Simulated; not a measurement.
# Ta3B2: results and run times by method

The system is a crystal of composition Ta3B2. A relaxation of cell and atoms at the r²SCAN level (10 atoms, 6×6×12 k mesh) finished in 5.0 min, on 1 thread of an Arm Neoverse V1. Every run below took under ten minutes.

Starting cell: 10 atoms, space group P4/mbm, edges of 6.188, 6.188 and 3.291 Å, angles of 90°, 12.60 Å³ per atom. Relaxations of cell and atoms, run with an electronic-structure code. Settings: a 6×6×12 k mesh; no spin polarisation. Each run used 1 thread of an Arm Neoverse V1.

| Method | Basis | Relaxed volume (Å³/atom) | Gap (eV) | Wall time |
| --- | --- | --- | --- | --- |
| PBE-D3(BJ) | PAW, 420 eV | 12.38 | none | 3.1 min |
| r²SCAN | PAW, 500 eV | 12.57 | none | 5.0 min |

No cost ratio is given, since the runs differ in settings.

The r²SCAN run was launched with `dft run input.yaml --threads 1 --pin off --max-ram 2560MiB --backend cpu --events-out ev --progress --plain --runs-dir out`.

Times are wall-clock times, each measured once on a host shared with other jobs, which makes it rough. The times of the program are those of a development build of December 2026. Results belong to these settings; their convergence is not shown here.
